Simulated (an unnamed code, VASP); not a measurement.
# Timings for YAgH4: r²SCAN

The system is a crystal of composition YAgH4. A relaxation of cell and atoms at the r²SCAN+rVV10 level (6 atoms, 6×6×6 k mesh) took 27 min in VASP, with 1 MPI rank on an Intel Xeon.

Starting cell: 6 atoms, space group Cmmm, edges of 4.027, 4.027 and 4.045 Å, angles of 90°, 90° and 104.9°, 10.56 Å³ per atom. Relaxation of cell and atoms, computed with VASP 6.6.1. Settings: plane waves to 550 eV with PAW (Ag, H, Y_sv); a 6×6×6 k mesh; no spin polarisation. r²SCAN+rVV10 took 27 min with 1 MPI rank on an Intel Xeon. Result: relaxed volume 10.91 Å³/atom, no gap.

The time of r²SCAN+rVV10 includes a first relaxation with PBE, which took 3.9 min.

Starting cell: 6 atoms, space group Cmmm, edges of 4.856, 4.856 and 3.253 Å, angles of 90°, 90° and 91.4°, 12.78 Å³ per atom. Relaxation of cell and atoms, computed with the unnamed code. Settings: plane waves to 420 eV with PAW; a 4×4×6 k mesh; no spin polarisation; PBEsol. Result: relaxed volume 10.56 Å³/atom, no gap.

Each step of the r²SCAN+rVV10 run was launched with `mpirun -np 1 vasp_std > vasp.out`.

Times are wall-clock times, each measured once on a host shared with other jobs, which makes it rough. The unnamed code was a development build of December 2026. The results hold for the settings shown, and need not be converged.
